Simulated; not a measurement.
# Ta6SnC2: results and run times by method

The system is a crystal of composition Ta6SnC2. A relaxation of cell and atoms at the r²SCAN level (9 atoms, 6×6×6 k mesh) took 6.6 min, on 2 threads of an AMD EPYC (Zen 3).

Starting cell: 9 atoms, space group P-31m, edges of 5.473, 5.484 and 5.484 Å, angles of 120°, 90° and 90°, 15.84 Å³ per atom. Relaxation of cell and atoms, run with an electronic-structure code. Further output: fields on a grid. Settings: plane waves to 500 eV with PAW; a 6×6×6 k mesh; no spin polarisation. r²SCAN took 6.6 min on 2 threads of an AMD EPYC (Zen 3). Result: relaxed volume 16.54 Å³/atom, no gap.

Starting cell: 9 atoms, space group P-31m, edges of 5.457, 5.447 and 5.447 Å, angles of 120°, 90° and 90°, 15.58 Å³ per atom. Relaxation of cell and atoms, run with an electronic-structure code. Settings: plane waves to 420 eV with PAW; a 6×6×6 k mesh; no spin polarisation. PBEsol took 1.7 min on 2 threads of an Arm Neoverse V1. Result: relaxed volume 16.26 Å³/atom, no gap.

The r²SCAN run was launched with `dft run input.yaml --threads 2 --pin off --max-ram 5120MiB --backend cpu --events-out ev --progress --plain --runs-dir out`.

Times are wall-clock times, each measured once on a shared host, where other jobs can slow it. The program was a development build of December 2026, and later builds may differ in speed. The results hold for the settings shown, and need not be converged.
